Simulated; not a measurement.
# The cost of calculations on C4H17NO4Si2

C4H17NO4Si2 has 28 atoms, and is taken here as neutral and with spin multiplicity 1. A run at the CCSD(T)/def2-TZVP level (436 basis functions) needed 37 s, on one NVIDIA H100 GPU and 4 threads of an AMD EPYC 7R13 (Zen 3). Every run below took under a minute.

Neighbour distances include: Si–O 1.66 to 1.92 Å, Si–N 1.78 to 1.90 Å, C–O 1.39 to 1.40 Å, Si–H 1.49 Å. The geometry comes from a search for a transition state. Single points, computed with an electronic-structure code. Each one ran with one NVIDIA H100 GPU and 4 threads of an AMD EPYC 7R13 (Zen 3).

| Method | Basis | Energy (hartree) | Dipole (D) | Wall time | Notes |
| --- | --- | --- | --- | --- | --- |
| LDA | def2-TZVPP | −1091.21950 | 1.71 | 4.7 s | also forces |
| PBE-D4 | def2-TZVPP | −1096.75724 | 1.75 | 5.7 s | also forces |
| B97M-V | def2-TZVPP | −1097.40493 | 1.79 | 6.0 s | also forces |
| r²SCAN-D4 | def2-TZVPP | −1097.33313 | 1.79 | 9.0 s | also forces |
| B3LYP-D4 | def2-TZVPP | −1097.74907 | 1.82 | 5.9 s | also forces |
| PBE0-D4 | def2-TZVPP | −1096.84307 | 1.83 | 7.1 s | also forces |
| ωB97M-V | def2-TZVPP | −1097.40712 | 1.82 | 9.4 s | also forces |
| B2PLYP | def2-TZVPP | −1097.01886 | – | 11 s |  |
| MP2 | def2-TZVPP | −1095.63305 | – | 5.2 s |  |
| CCSD(T) | def2-TZVP (436 functions) | −1095.74715 | – | 37 s |  |

No ratio to PBE-D4/def2-TZVPP is drawn for the higher levels, because of different settings or a GPU on a shared host.

Times are wall-clock times, each measured once on a shared host, where other jobs can slow it. Other jobs may have used the GPU too. The times of the program are those of a development build of December 2026. Unless noted, its times include a search for a lower state from other starts. Results belong to these settings; their convergence is not shown here.
